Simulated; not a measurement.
# The cost of calculations on GaSiNH6Cl

GaSiNH6Cl (SMILES [NH3+][Ga]([SiH3])[Cl]) has 10 atoms, and is taken here with a charge of +1 and with spin multiplicity 1. A run at the CCSD(T)/def2-SVP level (112 basis functions) needed 7.8 s, on 2 threads of an Intel Xeon Platinum 8488C (Sapphire Rapids). Every run below took under ten seconds.

Neighbour distances include: Ga–Cl 2.13 Å, Ga–Si 2.42 Å, Ga–N 2.11 Å, Si–H 1.48 Å. Single points, computed with an electronic-structure code. Each one ran with 2 threads of an Intel Xeon Platinum 8488C (Sapphire Rapids).
- PBE0 (def2-TZVPD, 234 functions; also forces): 7.8 s; energy −2732.20134 hartree, HOMO–LUMO gap 6.49 eV
- MP2 (def2-TZVPP, 247 functions; 20 frozen orbitals): 5.4 s; energy −2730.28808 hartree, correlation energy −0.74677 hartree
- CCSD(T) (def2-SVP, 112 functions; 20 frozen orbitals): 7.8 s; energy −2729.63919 hartree, correlation energy −0.67400 hartree

No ratio to PBE0/def2-TZVPD is drawn for MP2/def2-TZVPP or CCSD(T)/def2-SVP, since the runs differ in settings.

Another geometry was used too. Neighbour distances include: Ga–Cl 2.09 Å, Ga–Si 2.50 Å, Ga–N 2.33 Å, Si–H 1.47 Å. Single point, computed with an electronic-structure code. Settings: def2-SVP (112 functions); no search from other starts. r²SCAN-D4 took 1.5 s on 2 threads of an Intel Xeon Platinum 8488C (Sapphire Rapids). Result: energy −2732.12010 hartree, HOMO–LUMO gap 5.22 eV.

The CCSD(T)/def2-SVP run was launched with `dft run input.yaml --threads 2 --pin off --max-ram 4350MiB --events-out events.jsonl --progress --plain --runs-dir runs`.

Each time is the wall time of a single run on a host shared with other jobs, which makes it rough. The program was a development build of December 2026, and later builds may differ in speed. Unless noted, its times include a search for a lower state from other starts. The results hold for the settings shown, and need not be converged.
